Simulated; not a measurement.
# C6H6BOP: results and run times by method

C6H6BOP (SMILES Bc1ccpc(C=O)c1) has 15 atoms, and is taken here as neutral and with spin multiplicity 1. A run at the r²SCAN-D4/def2-SVP level (160 basis functions) needed 4.2 s, on 2 threads of an Arm Neoverse V2. Every run below took under ten seconds.

Neighbour distances include: C–P 1.74 to 1.76 Å, C–O 1.21 Å, C–C 1.37 to 1.46 Å, B–C 1.54 Å. Single points, run with an electronic-structure code. Hardware for each run: 2 threads of an Arm Neoverse V2.

| Method | Basis | Energy (hartree) | HOMO–LUMO gap (eV) | Wall time | Notes |
| --- | --- | --- | --- | --- | --- |
| r²SCAN-D4 | def2-SVP (160 functions) | −673.06646 | 2.52 | 4.2 s | no search from other starts |
| HF | STO-3G (55 functions) | −662.98644 | – | 0.34 s |  |

No cost ratio is given, since the runs differ in settings.

The r²SCAN-D4/def2-SVP run was launched with `dft run input.yaml --threads 2 --pin off --max-ram 5220MiB --events-out events.jsonl --progress --plain --runs-dir runs`.

Times are wall-clock times, each measured once on a shared host, where other jobs can slow it. The program was a development build of December 2026, and later builds may differ in speed. Unless noted, its times include a search for a lower state from other starts. The results hold for the settings shown, and need not be converged.
